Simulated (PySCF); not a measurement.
# How long does CCSD(T) take for AlSiH7O3?

AlSiH7O3 has 12 atoms, and is taken here as neutral and with spin multiplicity 1. A run at the CCSD(T)/def2-TZVP level (209 basis functions) took 5.9 min in PySCF, on 2 threads of an AMD EPYC 9R45 (Zen 5). Every run below took under ten minutes.

Neighbour distances include: Al–Si 2.66 Å, Si–O 1.71 Å, Al–O 1.69 to 1.81 Å, Si–H 1.48 to 1.73 Å. The geometry comes from a search for a transition state. Single points, run with PySCF 2.14.0. Settings: density fitting. Each one ran with 2 threads of an AMD EPYC 9R45 (Zen 5).

| Method | Basis | Energy (hartree) | Correlation energy (hartree) | HOMO–LUMO gap (eV) | Dipole (D) | Wall time | Notes |
| --- | --- | --- | --- | --- | --- | --- | --- |
| PBE-D4 | def2-TZVPP (275 functions) | −761.51846 | – | 6.16 | 2.65 | 13 s |  |
| SVWN5 | def2-TZVPP (275 functions) | −758.20346 | – | 6.07 | 2.81 | 9.6 s |  |
| r²SCAN-D4 | def2-TZVPP (275 functions) | −761.88982 | – | 6.98 | 2.74 | 23 s |  |
| B3LYP-D4 | def2-TZVPP (275 functions) | −762.10909 | – | 7.95 | 2.85 | 9.6 s |  |
| PBE0-D4 | def2-TZVPP (275 functions) | −761.56862 | – | 8.41 | 2.86 | 8.7 s |  |
| ωB97M-V | def2-TZVPP (275 functions) | −761.92799 | – | 12.21 | 2.83 | 55 s |  |
| B2PLYP | def2-TZVPP (275 functions) | −761.66160 | – | – | – | 8.4 s | 13 frozen orbitals |
| MP2 | def2-TZVPP (275 functions) | −760.71622 | −0.97837 | – | – | 2.5 s | 13 frozen orbitals |
| CCSD(T) | def2-TZVP (209 functions) | −760.75426 | −1.02202 | – | – | 5.9 min | 13 frozen orbitals |

At the same numerical settings on the same kind of machine, r²SCAN-D4/def2-TZVPP took about 1.8 times as long as PBE-D4/def2-TZVPP, ωB97M-V/def2-TZVPP about 4.4 times and B2PLYP/def2-TZVPP about 0.67 times. A ratio under one can come from fewer iterations or a quieter host. No ratio to PBE-D4/def2-TZVPP is drawn for MP2/def2-TZVPP or CCSD(T)/def2-TZVP, because of different settings or a very short run.

The CCSD(T)/def2-TZVP run was launched with `python input.py`.

Times are wall-clock times, each measured once on a host shared with other jobs, which makes it rough. The results hold for the settings shown, and need not be converged.
